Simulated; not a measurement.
# The cost of calculations on Hf25O15

The system is an interface cell of composition Hf25O15. A relaxation of the atoms at the r²SCAN+rVV10 level (40 atoms, 9×9×1 k mesh) finished in 1.8 min, on one NVIDIA H100 GPU and 4 threads of an AMD EPYC 7R13 (Zen 3). Every run below took under five minutes.

Starting cell: 40 atoms, edges of 6.182, 6.182 and 29.608 Å, angles of 90°, 90° and 120°. Relaxation of the atoms, run with an electronic-structure code. Settings: plane waves to 500 eV with PAW (an earlier set); a 9×9×1 k mesh; no spin polarisation. r²SCAN+rVV10 took 1.8 min on one NVIDIA H100 GPU and 4 threads of an AMD EPYC 7R13 (Zen 3). Result: no gap.

Another structure of this composition, at the start: 40 atoms, edges of 6.214, 6.214 and 29.614 Å, angles of 90°, 90° and 120°. Relaxation of the atoms, run with an electronic-structure code. Settings: plane waves to 420 eV with PAW (an earlier set); a 6×6×1 k mesh; no spin polarisation. PBE-D3(BJ) took 20 s on one NVIDIA H100 GPU and 4 threads of an AMD EPYC 7R13 (Zen 3). Result: no gap.

Times are wall-clock times, each measured once on a host shared with other jobs, which makes it rough. Other jobs may have used the GPU too. The program was a development build of December 2026, and later builds may differ in speed. Results belong to these settings; their convergence is not shown here.
